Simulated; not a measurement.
# How long does CCSD(T) take for AlSiNHF?

AlSiNHF has 5 atoms, and is taken here as neutral and with spin multiplicity 3, which need not be its ground state. A run at the CCSD(T)/def2-TZVPP level (160 basis functions) needed 6.0 min, on 1 thread of an Intel Xeon Platinum 8175M (Skylake). Every run below took under ten minutes.

Neighbour distances include: Al–Si 2.84 Å, Al–F 1.67 Å, Si–N 1.71 Å, Al–N 1.87 Å. Single point, computed with an electronic-structure code. Settings: def2-TZVPP (160 functions); unrestricted. CCSD(T) (12 frozen orbitals) took 6.0 min on 1 thread of an Intel Xeon Platinum 8175M (Skylake). Result: energy −686.09898 hartree, correlation energy −0.63709 hartree.

Another geometry was used too. Neighbour distances include: Al–Si 2.38 Å, Al–F 1.67 Å, Si–N 1.71 Å, Al–N 1.94 Å. Single point, computed with an electronic-structure code. Settings: def2-SVP (69 functions); unrestricted; no search from other starts. r²SCAN-D4 took 6.0 s on 1 thread of an Intel Xeon Platinum 8175M (Skylake). Result: energy −686.69382 hartree.

The CCSD(T)/def2-TZVPP run was launched with `dft run input.yaml --threads 1 --pin off --max-ram 2610MiB --events-out events.jsonl --progress --plain --runs-dir runs`.

Each time is the wall time of a single run on a host shared with other jobs, which makes it rough. The program was a development build of December 2026, and later builds may differ in speed. Unless noted, its times include a search for a lower state from other starts. The results hold for the settings shown, and need not be converged.
